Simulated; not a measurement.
# The cost of calculations on Hf2N2

Hf2N2 has 4 atoms, and is taken here as neutral and with spin multiplicity 1. A run at the RPA@PBE/def2-TZVP level (142 basis functions) needed 4.0 s, on 4 threads of an Arm Neoverse V1, building on an earlier run.

Neighbour distances: Hf–Hf 2.78 Å, Hf–N 1.92 Å. Single points, run with an electronic-structure code. Settings: def2-TZVP (142 functions); no search from other starts; core potential; started from an earlier run. Hardware for each run: 4 threads of an Arm Neoverse V1.

| Method | Energy (hartree) | Correlation energy (hartree) | HOMO–LUMO gap (eV) | Wall time | Notes |
| --- | --- | --- | --- | --- | --- |
| PBE-D4 | −205.53158 | – | 0.66 | 1.5 s |  |
| revPBE-D4 | −205.68662 | – | 0.65 | 1.4 s |  |
| r²SCAN-D4 | −205.56887 | – | 0.70 | 3.1 s |  |
| B3LYP-D4 | −205.61933 | – | 1.35 | 1.6 s |  |
| HSE06-D4 | −205.42477 | – | 0.89 | 1.6 s |  |
| ωB97M-V | −205.36809 | – | 4.11 | 7.0 s |  |
| MP2 | −204.89362 | −1.06984 | – | 1.9 s | 2 frozen orbitals |
| RPA@PBE | −205.21447 | −1.46175 | – | 4.0 s | 2 frozen orbitals |

No ratio to PBE-D4 is drawn for the higher levels, because of a start from an earlier run.

The RPA@PBE run was launched with `dft run in.yaml --threads 4 --pin off --events-out ev --progress --plain --max-ram 3916MiB`.

Times are wall-clock times, each measured once on a host shared with other jobs, which makes it rough. The times of the program are those of a development build of December 2026. Results belong to these settings; their convergence is not shown here.
